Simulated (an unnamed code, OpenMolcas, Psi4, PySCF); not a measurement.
# BH2Cl at 20 levels of theory: results, times and hardware

BH2Cl (SMILES BCl) has 4 atoms, and is taken here as neutral and with spin multiplicity 1. A run at the CCSD(T)/def2-TZVP level (80 basis functions) needed 3.9 s in the unnamed code, on 1 thread of an Arm Neoverse V2.

Neighbour distances: B–Cl 1.73 Å, B–H 1.19 Å. Single points, run with the unnamed code.

| Method | Basis | Energy (hartree) | Correlation energy (hartree) | HOMO–LUMO gap (eV) | Wall time | Hardware | Notes |
| --- | --- | --- | --- | --- | --- | --- | --- |
| PBE | def2-TZVP (80 functions) | −486.04814 | – | 4.43 | 2.3 s | 1 thread, Arm Neoverse V2 |  |
| SVWN5 | def2-TZVP (80 functions) | −484.49246 | – | 4.22 | 1.6 s | 1 thread, Arm Neoverse V2 |  |
| r²SCAN | def2-TZVP (80 functions) | −486.23488 | – | 5.12 | 4.8 s | 1 thread, Arm Neoverse V2 |  |
| HF | def2-TZVP (80 functions) | −485.39001 | – | 13.67 | 0.97 s | 1 thread, Arm Neoverse V2 |  |
| B3LYP | def2-TZVP (80 functions) | −486.31072 | – | 6.38 | 2.4 s | 1 thread, Arm Neoverse V2 |  |
| HSE06 | def2-TZVP (80 functions) | −486.08505 | – | 6.04 | 2.6 s | 1 thread, Arm Neoverse V2 |  |
| PBE0 | def2-TZVP (80 functions) | −486.09495 | – | 6.83 | 2.4 s | 1 thread, Arm Neoverse V2 |  |
| B2PLYP | def2-TZVP (80 functions) | −486.12687 | – | – | 3.6 s | 1 thread, Arm Neoverse V2 | 6 frozen orbitals |
| MP2 | def2-TZVP (80 functions) | −485.67616 | −0.28615 | – | 1.1 s | 1 thread, Arm Neoverse V2 | 6 frozen orbitals |
| RPA@PBE | def2-TZVP (80 functions) | −485.87549 | −0.50647 | – | 3.9 s | 1 thread, Arm Neoverse V2 | 6 frozen orbitals |
| CCSD(T) | def2-TZVP (80 functions) | −485.72032 | −0.33031 | – | 3.9 s | 1 thread, Arm Neoverse V2 | 6 frozen orbitals |
| CCSDT | STO-3G (16 functions) | −480.18969 | −0.06105 | – | 0.16 s | 1 thread, Arm Neoverse V1 | 6 frozen orbitals |
| CCSDT(Q) | STO-3G (16 functions) | −480.18966 | −0.06103 | – | 0.18 s | 1 thread, Arm Neoverse V1 | 6 frozen orbitals |
| CCSDTQ | STO-3G (16 functions) | −480.18964 | −0.06100 | – | 1.6 s | 1 thread, Arm Neoverse V1 | 6 frozen orbitals |
| full CI | STO-3G (16 functions) | −480.18963 | – | – | 0.32 s | 1 thread, Arm Neoverse V1 | 6 frozen orbitals |

At the same numerical settings on the same kind of machine, B2PLYP/def2-TZVP took about 1.6 times as long as PBE/def2-TZVP, MP2/def2-TZVP about 0.47 times and RPA@PBE/def2-TZVP about 1.7 times. A ratio under one can come from fewer iterations or a quieter host. No ratio to PBE/def2-TZVP is drawn for some of the others, since the runs differ in hardware or settings. MP2/def2-TZVP gives 87 % of the correlation energy of CCSD(T)/def2-TZVP.

The geometry is the same as above. Single points, computed with Psi4 1.11.

| Method | Basis | Energy (hartree) | Correlation energy (hartree) | HOMO–LUMO gap (eV) | Dipole (D) | Hardware | Notes |
| --- | --- | --- | --- | --- | --- | --- | --- |
| PBE | def2-TZVP (80 functions) | −486.04814 | – | 4.43 | 0.37 | 1 thread, Intel Xeon 6975P-C (Granite Rapids) |  |
| TPSS | 6-31+G* (44 functions) | −486.27843 | – | 4.86 | 0.62 | 1 thread, Intel Xeon Platinum 8259CL (Cascade Lake) | also forces |
| HF | def2-TZVP (80 functions) | −485.39001 | – | 13.67 | 0.88 | 1 thread, Intel Xeon 6975P-C (Granite Rapids) | also forces |
| PBE0-D4 | def2-SVP (42 functions) | −485.90986 | – | 6.87 | 0.41 | 1 thread, Intel Xeon Platinum 8259CL (Cascade Lake) | density fitting |
| DSD-PBEP86 | def2-TZVP (80 functions) | −485.90774 | – | – | – | 1 thread, Intel Xeon 6975P-C (Granite Rapids) | 6 frozen orbitals; density fitting for correlation |
| MP2 | def2-TZVP (80 functions) | −485.67616 | −0.28615 | – | – | 1 thread, Intel Xeon 6975P-C (Granite Rapids) | 6 frozen orbitals |
| MP3 | def2-TZVP (80 functions) | −485.70648 | −0.31647 | – | – | 1 thread, Intel Xeon 6975P-C (Granite Rapids) | 6 frozen orbitals |
| CCSD(T) | def2-TZVP (80 functions) | −485.72032 | −0.33031 | – | – | 1 thread, Intel Xeon 6975P-C (Granite Rapids) | 6 frozen orbitals |

MP2/def2-TZVP gives 87 % of the correlation energy of CCSD(T)/def2-TZVP.

The geometry is the same as above. Single points, computed with OpenMolcas 26.06. Hardware for each run: 1 thread of an Arm Neoverse V1.

| Method | Basis | Energy (hartree) | Correlation energy (hartree) | HOMO–LUMO gap (eV) | Dipole (D) | Notes |
| --- | --- | --- | --- | --- | --- | --- |
| PBE | def2-TZVP (80 functions) | −486.04814 | – | 4.43 | 0.37 | also forces |
| r²SCAN | def2-TZVP (80 functions) | −486.23487 | – | 5.12 | 0.50 | also forces |
| HF | def2-TZVP (80 functions) | −485.39001 | – | 13.67 | 0.88 | also forces |
| B3LYP | def2-TZVP (80 functions) | −486.31072 | – | 6.38 | 0.51 | also forces |
| B2PLYP | def2-TZVP (80 functions) | −486.12687 | – | – | – | 6 frozen orbitals |
| MP2 | def2-TZVP (80 functions) | −485.67616 | −0.28615 | – | – | 6 frozen orbitals |
| CISD | STO-3G (16 functions) | −480.18676 | −0.05812 | – | – | 6 frozen orbitals |
| CCSD(T) | def2-TZVP (80 functions) | −485.72032 | −0.33031 | – | – | 6 frozen orbitals |

MP2/def2-TZVP gives 87 % of the correlation energy of CCSD(T)/def2-TZVP.

The geometry is the same as above. Single points, run with PySCF 2.14.0. Settings: STO-6G (16 functions). Hardware for each run: 1 thread of an Arm Neoverse V1.

| Method | Energy (hartree) | Correlation energy (hartree) | HOMO–LUMO gap (eV) | Dipole (D) | Notes |
| --- | --- | --- | --- | --- | --- |
| PBE | −484.37254 | – | 5.02 | 0.75 |  |
| r²SCAN | −484.60187 | – | 5.81 | 0.90 |  |
| B3LYP | −484.62755 | – | 7.22 | 0.93 |  |
| B2PLYP | −484.40210 | – | – | – | 6 frozen orbitals |
| MP2 | −483.83642 | −0.04446 | – | – | 6 frozen orbitals |
| CISD | −483.85066 | −0.05870 | – | – | 6 frozen orbitals |
| CCSD(T) | −483.85330 | −0.06134 | – | – | 6 frozen orbitals |
| CCSDT | −483.85365 | −0.06169 | – | – | 6 frozen orbitals |

No ratio to PBE is drawn for the higher levels, because of a very short run. CCSDT lies 0.35 millihartree below CCSD(T).

The CCSD(T)/def2-TZVP (unnamed code) run was launched with `dft run run.yaml --threads 1 --pin off --max-ram 3480MiB --events-out events.jsonl --progress --plain --runs-dir runs`.

Each time is the wall time of a single run on a shared host, where other jobs can slow it. The unnamed code was a development build of December 2026, and later builds may differ in speed. Unless noted, its times include a search for a lower state from other starts. Results belong to these settings; their convergence is not shown here.
